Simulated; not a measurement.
# BSiNH3F at 2 levels of theory: results, times and hardware

BSiNH3F (SMILES FB[N][SiH2+]) has 7 atoms, and is taken here with a charge of +1 and with spin multiplicity 2. A run at the r²SCAN-D4/def2-SVP level (75 basis functions) took 2.5 s, on 1 thread of an Intel Xeon 6975P-C (Granite Rapids). Every run below took under ten seconds.

Neighbour distances include: Si–N 1.64 Å, B–F 1.29 Å, B–N 1.36 Å, Si–H 1.45 Å. Single points, run with an electronic-structure code. Settings: unrestricted. Each one ran with 1 thread of an Intel Xeon 6975P-C (Granite Rapids).

| Method | Basis | Energy (hartree) | Wall time | Notes |
| --- | --- | --- | --- | --- |
| r²SCAN-D4 | def2-SVP (75 functions) | −470.10521 | 2.5 s | no search from other starts |
| HF | STO-3G (27 functions) | −463.34655 | 0.16 s |  |

No ratio is drawn from the two times, since the runs differ in settings.

The r²SCAN-D4/def2-SVP run was launched with `dft run input.yaml --threads 1 --pin off --max-ram 2610MiB --events-out events.jsonl --progress --plain --runs-dir runs`.

Each time is the wall time of a single run on a shared host, where other jobs can slow it. The program was a development build of December 2026, and later builds may differ in speed. Unless noted, its times include a search for a lower state from other starts. The results hold for the settings shown, and need not be converged.
